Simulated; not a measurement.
# How long does r²SCAN take for GeHOBr?

GeHOBr (SMILES Br.[O+]#[Ge-]) has 4 atoms, and is taken here as neutral and with spin multiplicity 1. A run at the r²SCAN-D4/def2-SVP level (83 basis functions) finished in 2.2 s, on 1 thread of an Arm Neoverse V1. Every run below took under ten seconds.

Neighbour distances: Ge–O 1.58 Å, Br–H 1.41 Å. No bond of normal length joins HBr and GeO, which come within 1.74 Å. Single points, computed with an electronic-structure code. Hardware for each run: 1 thread of an Arm Neoverse V1.
- r²SCAN-D4 (def2-SVP, 83 functions; no search from other starts): 2.2 s; energy −4726.30662 hartree
- HF (STO-3G, 42 functions): 0.30 s; energy −4670.79864 hartree

No ratio is drawn from the two times, since the runs differ in settings.

The r²SCAN-D4/def2-SVP run was launched with `dft run input.yaml --threads 1 --pin off --max-ram 2610MiB --events-out events.jsonl --progress --plain --runs-dir runs`.

Times are wall-clock times, each measured once on a shared host, where other jobs can slow it. The program was a development build of December 2026, and later builds may differ in speed. Unless noted, its times include a search for a lower state from other starts. The results hold for the settings shown, and need not be converged.
